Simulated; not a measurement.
# What r²SCAN and CCSD(T) cost for CHGeNSb

CHGeNSb has 5 atoms, and is taken here as neutral and with spin multiplicity 2. A run at the CCSD(T)/def2-SVP level (91 basis functions) finished in 19 s, on 2 threads of an Intel Xeon 6975P-C (Granite Rapids). Every run below took under a minute.

Neighbour distances include: Ge–Sb 2.68 Å, C–Sb 2.24 Å, Ge–N 1.98 Å, Ge–C 2.43 Å. Single points, run with an electronic-structure code. Settings: unrestricted; core potential. Hardware for each run: 2 threads of an Intel Xeon 6975P-C (Granite Rapids).

| Method | Basis | Energy (hartree) | Correlation energy (hartree) | Wall time | Notes |
| --- | --- | --- | --- | --- | --- |
| MP2 | def2-TZVPP (174 functions) | −2408.40424 | −0.89098 | 15 s | 15 frozen orbitals |
| CCSD(T) | def2-SVP (91 functions) | −2407.76471 | −0.63684 | 19 s | 15 frozen orbitals |

No cost ratio is given, since the runs differ in settings. ⟨S²⟩ of the unrestricted determinant reaches 1.15, against 0.75 for a pure spin state.

Another geometry was used too. Neighbour distances include: Ge–Sb 2.69 Å, C–Sb 2.13 Å, Ge–N 1.84 Å, Ge–C 2.31 Å. Single point, computed with an electronic-structure code. Settings: def2-SVP (91 functions); unrestricted; no search from other starts; core potential. r²SCAN-D4 took 1.9 s on 2 threads of an Intel Xeon 6975P-C (Granite Rapids). Result: energy −2410.36206 hartree.

The CCSD(T)/def2-SVP run was launched with `dft run input.yaml --threads 2 --pin off --max-ram 4350MiB --events-out events.jsonl --progress --plain --runs-dir runs`.

Times are wall-clock times, each measured once on a host shared with other jobs, which makes it rough. The program was a development build of December 2026, and later builds may differ in speed. Unless noted, its times include a search for a lower state from other starts. Results belong to these settings; their convergence is not shown here.
